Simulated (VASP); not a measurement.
# How long does r²SCAN take for RuPt?

The system is a crystal of composition RuPt. A run at the r²SCAN level (2 atoms, 14×14×14 k mesh) needed 2.4 min in VASP, with 1 MPI rank on an AMD EPYC 7R13 (Zen 3). Every run below took under five minutes.

Cell: 2 atoms, space group Pm-3m, edges of 3.090 Å, angles of 90°, 14.75 Å³ per atom. Single point, computed with VASP 6.6.1. Settings: plane waves to 520 eV with PAW (Pt, Ru_pv); a 14×14×14 k mesh; no spin polarisation. r²SCAN took 2.4 min with 1 MPI rank on an AMD EPYC 7R13 (Zen 3). Result: no gap, pressure 0.9 GPa.

The time of r²SCAN includes a first step with PBE, which took 27 s.

Another cell: 2 atoms, space group Pm-3m, edges of 3.062 Å, angles of 90°, 14.35 Å³ per atom. Single point with populations, run with VASP 6.6.1. Settings: plane waves to 520 eV with PAW (Pt, Ru_pv); a 6×6×6 k mesh; spin-polarised. PBE took 20 s with 1 MPI rank on an Intel Xeon Platinum 8375C (Ice Lake). Result: no gap, pressure 14.6 GPa.

Each step of the r²SCAN run was launched with `mpirun -np 1 vasp_std > vasp.out`.

Times are wall-clock times, each measured once on a shared host, where other jobs can slow it. Results belong to these settings; their convergence is not shown here.
